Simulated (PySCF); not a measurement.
# What CAM-B3LYP and PBE0 cost for C4H9GeNSi

C4H9GeNSi (SMILES CN=C[SiH2]C#[C][GeH3]) has 16 atoms, and is taken here as neutral and with spin multiplicity 1. A TDDFT calculation at the PBE0/def2-SVPD level (234 basis functions) needed 50 s in PySCF, on 1 thread of an Intel Xeon at 2.6 GHz. Every run below took under a minute.

Neighbour distances include: Ge–C 1.90 Å, Si–C 1.84 to 1.89 Å, C–N 1.27 to 1.43 Å, C–C 1.22 Å. TDDFT calculation with polarisability, computed with PySCF 2.14.0 (with in-house routines). Settings: def2-SVPD (234 functions); density fitting; continuum solvent, methanol. CAM-B3LYP (6 singlets) took 53 s on 1 thread of an Arm Neoverse V1. Result: lowest singlet excitation 4.51 eV, HOMO–LUMO gap 8.78 eV.

Another geometry was used too. Neighbour distances include: Ge–C 1.89 Å, Si–C 1.86 to 1.89 Å, C–N 1.26 to 1.43 Å, C–C 1.21 Å. TDDFT calculation with polarisability and fields on a grid, run with PySCF 2.14.0 (with in-house routines). Settings: def2-SVPD (234 functions); density fitting. PBE0 (6 singlets and 2 triplets) took 50 s on 1 thread of an Intel Xeon at 2.6 GHz. Result: lowest singlet excitation 4.33 eV, HOMO–LUMO gap 6.15 eV.

Each time is the wall time of a single run on a shared host, where other jobs can slow it. The results hold for the settings shown, and need not be converged.
